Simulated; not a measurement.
# The cost of calculations on Zr6InO16

The system is a supercell of composition Zr6InO16 with a charge of −5 per cell. A run at the PBE0 level (23 atoms, 1×1×1 k mesh) finished in 24 s, on one NVIDIA H100 GPU and 2 threads of an AMD EPYC 7R13 (Zen 3). Every run below took under a minute.

Cell: 23 atoms, edges of 7.357 Å, angles of 121°, 121° and 88.2°, 12.05 Å³ per atom. Single point with forces, run with an electronic-structure code. Settings: plane waves to 420 eV with PAW; a 1×1×1 k mesh; no spin polarisation. PBE0 took 24 s on one NVIDIA H100 GPU and 2 threads of an AMD EPYC 7R13 (Zen 3). Result: gap 6.09 eV, largest force 0.371 eV/Å.

Starting cell: 23 atoms, edges of 7.357 Å, angles of 121°, 121° and 88.2°, 12.05 Å³ per atom. Its atoms' positions may differ from those above. Relaxation of the atoms, computed with an electronic-structure code. Settings: plane waves to 420 eV with PAW; a 1×1×1 k mesh; no spin polarisation. PBE took 25 s on one NVIDIA H100 GPU and 2 threads of an AMD EPYC 7R13 (Zen 3). Result: gap 3.69 eV.

Each time is the wall time of a single run on a host shared with other jobs, which makes it rough. Other jobs may have used the GPU too. The times of the program are those of a development build of December 2026. Gaps lie between the cell's highest filled and lowest empty level on the k mesh. The 1×1×1 mesh is coarse, and a denser one would cost more. The results hold for the settings shown, and need not be converged.
